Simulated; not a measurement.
# How long does RPA@PBE take for V2O2?

V2O2 has 4 atoms, and is taken here as neutral and with spin multiplicity 5, which need not be its ground state. A run at the RPA@PBE/def2-TZVP level (152 basis functions) finished in 5.5 s, on 4 threads of an Arm Neoverse V2, building on an earlier run. Every run below took under a minute.

Neighbour distances: V–V 2.48 Å, V–O 1.70 to 1.95 Å. Single points, run with an electronic-structure code. Settings: unrestricted; no search from other starts. Hardware for each run: 4 threads of an Arm Neoverse V2.

| Method | Basis | Energy (hartree) | Correlation energy (hartree) | Wall time | Notes |
| --- | --- | --- | --- | --- | --- |
| PBE-D4 | def2-TZVP (152 functions) | −2037.98358 | – | 4.6 s | started from an earlier run |
| revPBE-D4 | def2-TZVP (152 functions) | −2038.34317 | – | 4.6 s | started from an earlier run |
| B97M-V | def2-TZVP (152 functions) | −2038.03991 | – | 37 s | started from an earlier run |
| r²SCAN-D4 | def2-TZVP (152 functions) | −2038.44602 | – | 17 s | started from an earlier run |
| HF | STO-3G (46 functions) | −2013.98699 | – | 0.95 s |  |
| PBE0-D4 | def2-TZVP (152 functions) | −2037.96077 | – | 12 s | started from an earlier run |
| ωB97M-V | def2-TZVP (152 functions) | −2038.35441 | – | 53 s | started from an earlier run |
| ωB97X-V | def2-TZVP (152 functions) | −2038.19346 | – | 43 s | started from an earlier run |
| MP2 | def2-TZVP (152 functions) | −2036.75411 | −1.17918 | 7.5 s | 12 frozen orbitals; started from an earlier run |
| RPA@PBE | def2-TZVP (152 functions) | −2037.29450 | −1.96490 | 5.5 s | 12 frozen orbitals; started from an earlier run |

No ratio to PBE-D4/def2-TZVP is drawn for the higher levels, because of a start from an earlier run. ⟨S²⟩ of the unrestricted determinant reaches 7.01, against 6.00 for a pure spin state.

The RPA@PBE/def2-TZVP run was launched with `dft run in.yaml --threads 4 --pin off --events-out ev --progress --plain --max-ram 3916MiB`.

Each time is the wall time of a single run on a host shared with other jobs, which makes it rough. The program was a development build of December 2026, and later builds may differ in speed. The results hold for the settings shown, and need not be converged.
